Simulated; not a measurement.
# How long does ωB97M-V take for C3F2Se?

C3F2Se (SMILES FC#CF.[C][Se]) has 6 atoms, and is taken here as neutral and with spin multiplicity 1. A run at the ωB97M-V/def2-SVPD level (147 basis functions) finished in 26 s, on 1 thread of an Intel Xeon at 2.5 GHz (Skylake/Cascade Lake). Every run below took under a minute.

Neighbour distances: C–Se 1.65 Å, C–F 1.28 to 1.29 Å, C–C 1.20 Å. No bond of normal length joins C2F2 and CSe, which come within 3.00 Å. Single points, run with an electronic-structure code. Settings: def2-SVPD (147 functions). Each one ran with 1 thread of an Intel Xeon at 2.5 GHz (Skylake/Cascade Lake).

| Method | Energy (hartree) | Wall time |
| --- | --- | --- |
| PBE | −2714.11139 | 6.3 s |
| PBEsol | −2711.44126 | 5.4 s |
| HF | −2711.53199 | 6.0 s |
| r²SCAN50-D3(BJ) | −2714.50126 | 15 s |
| ωB97M-V | −2714.57108 | 26 s |
| ωB97X-V | −2714.45530 | 21 s |

On like hardware and at like settings, ωB97M-V took about 4.1 times as long as PBE.

The ωB97M-V run was launched with `dft run job.yaml --threads 1 --pin off --max-ram 2610MiB --events-out events.jsonl --progress --plain --runs-dir runs`.

Times are wall-clock times, each measured once on a host shared with other jobs, which makes it rough. The times of the program are those of a development build of December 2026. Unless noted, its times include a search for a lower state from other starts. The results hold for the settings shown, and need not be converged.
